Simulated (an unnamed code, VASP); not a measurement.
# How long does HSE06 take for GaAlAs2?

The system is an interface cell of composition GaAlAs2. A run at the HSE06 level (4 atoms, 4×4×2 k mesh) finished in 12 min in VASP, with 1 MPI rank on an Intel Xeon.

Cell: 4 atoms, edges of 4.012, 4.012 and 5.654 Å, angles of 90°. Single points with forces and stress, run with VASP 6.6.1. Settings: plane waves to 400 eV with PAW (Al, As, Ga_d); no spin polarisation. Each one ran with 1 MPI rank on an Intel Xeon.
- PBEsol (6×6×4 mesh): 25 s; gap 1.02 eV, largest force 0.009 eV/Å
- HSE06 (4×4×2 mesh; also fields on a grid): 12 min; gap 1.89 eV, largest force 0.074 eV/Å

No cost ratio is given, since the runs differ in settings. The time of HSE06 includes a first step with PBE, which took 16 s.

Another structure of this composition: 4 atoms, edges of 3.997, 3.997 and 5.653 Å, angles of 90°. Single points, computed with the unnamed code. Settings: a 6×6×4 k mesh; no spin polarisation. Each one ran with 4 threads of an Intel Xeon Platinum 8375C (Ice Lake).
- PBE (plane waves to 420 eV with PAW): gap 1.11 eV
- r²SCAN (plane waves to 500 eV with PAW; also fields on a grid): gap 1.50 eV

Each step of the HSE06 run was launched with `mpirun -np 1 vasp_std > vasp.out`.

Each time is the wall time of a single run on a shared host, where other jobs can slow it. Gaps lie between the cell's highest filled and lowest empty level on the k mesh. The results hold for the settings shown, and need not be converged.
